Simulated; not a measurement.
Timings for C2H8AlSi: HF and r²SCAN

C2H8AlSi (SMILES C[CH]([AlH2])[SiH2+]) has 12 atoms, and is taken here with a charge of +1 and with spin multiplicity 1. A run at the r²SCAN-D4/def2-SVP level (104 basis functions) took 2.1 s, on 2 threads of an Arm Neoverse V1. Every run below took under ten seconds.

Neighbour distances include: Si–C 1.84 Å, Al–C 2.10 Å, C–C 1.55 Å, Si–H 1.46 Å. Single points, computed with an electronic-structure code. Each run used 2 threads of an Arm Neoverse V1.

Method     Basis                     Energy (hartree)  Wall time  Notes
r²SCAN-D4  def2-SVP (104 functions)  −612.28290        2.1 s      no search from other starts
HF         STO-3G (36 functions)     −603.88539        0.16 s

No cost ratio is given, since the runs differ in settings.

The r²SCAN-D4/def2-SVP run was launched with:
    dft run input.yaml --threads 2 --pin off --max-ram 4350MiB --events-out events.jsonl --progress --plain --runs-dir runs

Times are wall-clock times, each measured once on a shared host, where other jobs can slow it. The program was a development build of December 2026, and later builds may differ in speed. Unless noted, its times include a search for a lower state from other starts. Results belong to these settings; their convergence is not shown here.
